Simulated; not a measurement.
# Li8Nb7GeO23: results and run times by method

The system is a supercell of composition Li8Nb7GeO23 with a charge of −1 per cell. A run at the HSE06 level (39 atoms, 1×1×1 shifted k mesh) finished in 9.9 s, on one NVIDIA H100 GPU and 2 threads of an AMD EPYC 7R13 (Zen 3), building on an earlier run. Every run below took under ten seconds.

Cell: 39 atoms, edges of 5.550, 11.101 and 11.101 Å, angles of 55.7°, 11.18 Å³ per atom. Single points with forces, run with an electronic-structure code. Settings: a 1×1×1 shifted k mesh; no spin polarisation. Hardware for each run: one NVIDIA H100 GPU and 2 threads of an AMD EPYC 7R13 (Zen 3).
- PBE (plane waves to 550 eV with PAW (an earlier set)): 2.1 s; gap 2.37 eV, largest force 0.027 eV/Å
- r²SCAN (plane waves to 500 eV with PAW (an earlier set)): 3.9 s; gap 2.62 eV, largest force 0.492 eV/Å
- HSE06 (plane waves to 420 eV with PAW (an earlier set); started from an earlier run; also populations and analysis of states): 9.9 s; gap 3.38 eV, largest force 0.975 eV/Å

No ratio to PBE is drawn for r²SCAN or HSE06, since the runs differ in settings.

Each time is the wall time of a single run on a host shared with other jobs, which makes it rough. Other jobs may have used the GPU too. The times of the program are those of a development build of December 2026. Gaps lie between the cell's highest filled and lowest empty level on the k mesh. The 1×1×1 mesh is coarse, and a denser one would cost more. Results belong to these settings; their convergence is not shown here.
